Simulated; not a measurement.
# How long does PBE0 take for C2H6Si2?

C2H6Si2 (SMILES C#[Si]C[SiH3]) has 10 atoms, and is taken here as neutral and with spin multiplicity 1. A geometry optimisation at the PBE0-D4/def2-TZVP level (172 basis functions) finished in 79 s, on 1 thread of an Arm Neoverse V1. Every run below took under five minutes.

Neighbour distances at the start: Si–C 1.70 to 1.91 Å, Si–H 1.46 Å, C–H 1.09 to 1.10 Å. Geometry optimisations, computed with an electronic-structure code. Settings: def2-SVP (94 functions).
- PBE: 24 s on 2 threads of an Arm Neoverse N1; energy −658.01314 hartree, dipole 2.07 D
- HF: 14 s on 1 thread of an AMD EPYC 9R45 (Zen 5); energy −656.69562 hartree, dipole 1.67 D

No cost ratio is given, since the runs differ in hardware and settings.

Neighbour distances at the start: Si–C 1.66 to 1.91 Å, Si–H 1.50 to 1.51 Å, C–H 1.10 to 1.11 Å. Geometry optimisation, computed with an electronic-structure code. Settings: def2-TZVP (172 functions). PBE0-D4 took 79 s on 1 thread of an Arm Neoverse V1. Result: energy −658.37122 hartree, dipole 2.44 D.

The PBE0-D4/def2-TZVP run was launched with `dft run input.yaml --threads 1 --pin off --max-ram 2560MiB --backend cpu --events-out ev --progress --plain --runs-dir out`.

Times are wall-clock times, each measured once on a host shared with other jobs, which makes it rough. The times of the program are those of a development build of December 2026. Unless noted, its times include a search for a lower state from other starts. Results belong to these settings; their convergence is not shown here.
